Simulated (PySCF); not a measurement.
# C8H9F: results and run times by method

C8H9F (SMILES FCCc1ccccc1) has 18 atoms, and is taken here as neutral and with spin multiplicity 1. An NMR calculation at the WP04/pcSseg-1 level (198 basis functions) needed 34 s in PySCF, on 1 thread of an Arm Neoverse V1. Every run below took under a minute.

Neighbour distances: C–F 1.37 Å, C–C 1.39 to 1.52 Å, C–H 1.09 to 1.10 Å. NMR calculations, run with PySCF 2.14.0 (with in-house routines). Settings: pcSseg-1 (198 functions); density fitting. Each run used 1 thread of an Arm Neoverse V1.
- OPBE: 42 s; mean C shielding 74.0 ppm, mean H shielding 25.51 ppm, HOMO–LUMO gap 5.03 eV
- WP04 (continuum solvent, chloroform): 34 s; mean C shielding 54.7 ppm, mean H shielding 25.93 ppm, HOMO–LUMO gap 5.89 eV

No cost ratio is given, since the runs differ in settings.

Times are wall-clock times, each measured once on a host shared with other jobs, which makes it rough. The results hold for the settings shown, and need not be converged.
